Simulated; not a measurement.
PtNi at 5 levels of theory: results, times and hardware

The system is a crystal of composition PtNi. A relaxation of cell and atoms at the B3LYP level (2 atoms, 6×6×6 k mesh) finished in 94 s, on one NVIDIA H100 GPU and 2 threads of an AMD EPYC 7R13 (Zen 3).

Starting cell: 2 atoms, space group R-3m, edges of 4.509 Å, angles of 34.9°, 13.42 Å³ per atom. Relaxations of cell and atoms, computed with an electronic-structure code. Settings: spin-polarised.

Method  Basis        k mesh    Relaxed volume (Å³/atom)  Gap (eV)  Net moment (μB)  Wall time  Hardware                                            Notes
PBE     PAW, 420 eV  24×24×24  13.58                     none      1.02             13 min     1 thread, Arm Neoverse V1                           also populations and fields on a grid
r²SCAN  PAW, 500 eV  24×24×24  13.38                     none      1.12             7.3 min    4 threads, Arm Neoverse V1                          also populations and fields on a grid
B3LYP   PAW, 420 eV  6×6×6     14.17                     none      1.18             94 s       1 × NVIDIA H100 + 2 threads, AMD EPYC 7R13 (Zen 3)
HSE06   PAW, 420 eV  6×6×6     13.53                     none      1.13             93 s       1 × NVIDIA H100 + 2 threads, AMD EPYC 7R13 (Zen 3)  also fields on a grid
PBE0    PAW, 420 eV  6×6×6     13.54                     none      1.11             3.0 min    1 × NVIDIA H100 + 2 threads, AMD EPYC 7R13 (Zen 3)

No ratio to PBE is drawn for the higher levels, since the runs differ in hardware and settings.

The r²SCAN run was launched with:
    dft run input.yaml --threads 4 --pin off --max-ram 8192MiB --backend cpu --events-out ev --progress --plain --runs-dir out

Each time is the wall time of a single run on a shared host, where other jobs can slow it. Other jobs may have used the GPU too. The program was a development build of December 2026, and later builds may differ in speed. With spin, its times can include a search for a lower state. The 6×6×6 mesh is coarse, and a denser one would cost more. Some runs may not have reached the lowest state. Results belong to these settings; their convergence is not shown here.
